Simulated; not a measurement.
How long does HSE06 take for Sr3Zr2O7?

The system is a crystal of composition Sr3Zr2O7. A run at the HSE06 level (12 atoms, 6×6×6 k mesh) took 5.4 min, on one NVIDIA H100 GPU and 2 threads of an AMD EPYC 7R13 (Zen 3). Every run below took under ten minutes.

Cell: 12 atoms, space group I4/mmm, edges of 10.879 Å, angles of 158.1°, 158.1° and 31.2°, 14.95 Å³ per atom. Single points with forces, stress and bands on a path, computed with an electronic-structure code. Settings: no spin polarisation. Each run used one NVIDIA H100 GPU and 2 threads of an AMD EPYC 7R13 (Zen 3).

Method  Basis        k mesh  Gap (eV)  Pressure (GPa)  Largest force (eV/Å)  Wall time
PBE     PAW, 420 eV  8×8×8   3.26      2.6             0.135                 9.3 s
r²SCAN  PAW, 500 eV  8×8×8   3.79      0.0             0.000                 11 s
HSE06   PAW, 420 eV  6×6×6   4.75      −1.0            0.164                 5.4 min
PBE0    PAW, 420 eV  6×6×6   5.50      −1.1            0.162                 4.2 min

No ratio to PBE is drawn for r²SCAN, HSE06 or PBE0, since the runs differ in settings.

Starting cell: 12 atoms, space group I4/mmm, edges of 10.935 Å, angles of 158°, 158° and 31.3°, 15.23 Å³ per atom. Relaxations of cell and atoms, run with an electronic-structure code. Further output: fields on a grid. Settings: an 8×8×8 k mesh; no spin polarisation. Each one ran with one NVIDIA H100 GPU and 2 threads of an AMD EPYC 7R13 (Zen 3).

Method  Basis        Relaxed volume (Å³/atom)  Gap (eV)  Wall time
PBEsol  PAW, 420 eV  14.73                     3.18      25 s
r²SCAN  PAW, 500 eV  14.95                     3.79      29 s

No ratio is drawn from the two times, since the runs differ in settings.

Each time is the wall time of a single run on a host shared with other jobs, which makes it rough. Other jobs may have used the GPU too. The times of the program are those of a development build of December 2026. Gaps are read on the k mesh, which can miss the band edges. The results hold for the settings shown, and need not be converged.
